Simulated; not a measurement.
# What r²SCAN and CCSD(T) cost for C6H8O

C6H8O (SMILES C#CC1(C)COC1) has 15 atoms, and is taken here as neutral and with spin multiplicity 1. A run at the CCSD(T)/def2-SVP level (138 basis functions) took 65 s, on 2 threads of an Intel Xeon at 2.5 GHz (Skylake/Cascade Lake). Every run below took under five minutes.

Neighbour distances: C–O 1.43 Å, C–C 1.21 to 1.56 Å, C–H 1.07 to 1.10 Å. Single points, run with an electronic-structure code. Each one ran with 2 threads of an Intel Xeon at 2.5 GHz (Skylake/Cascade Lake).
- MP2 (def2-TZVPP, 329 functions; 7 frozen orbitals): 30 s; energy −307.94342 hartree, correlation energy −1.20947 hartree
- CCSD(T) (def2-SVP, 138 functions; 7 frozen orbitals): 65 s; energy −307.46775 hartree, correlation energy −1.08076 hartree

No ratio is drawn from the two times, since the runs differ in settings.

Another geometry was used too. Neighbour distances: C–O 1.43 Å, C–C 1.20 to 1.54 Å, C–H 1.05 to 1.09 Å. Single point, run with an electronic-structure code. Settings: def2-SVP (138 functions); no search from other starts. r²SCAN-D4 took 6.3 s on 2 threads of an Intel Xeon at 2.5 GHz (Skylake/Cascade Lake). Result: energy −308.14713 hartree, HOMO–LUMO gap 6.28 eV.

The CCSD(T)/def2-SVP run was launched with `dft run input.yaml --threads 2 --pin off --max-ram 5220MiB --events-out events.jsonl --progress --plain --runs-dir runs`.

Times are wall-clock times, each measured once on a shared host, where other jobs can slow it. The times of the program are those of a development build of December 2026. Unless noted, its times include a search for a lower state from other starts. Results belong to these settings; their convergence is not shown here.
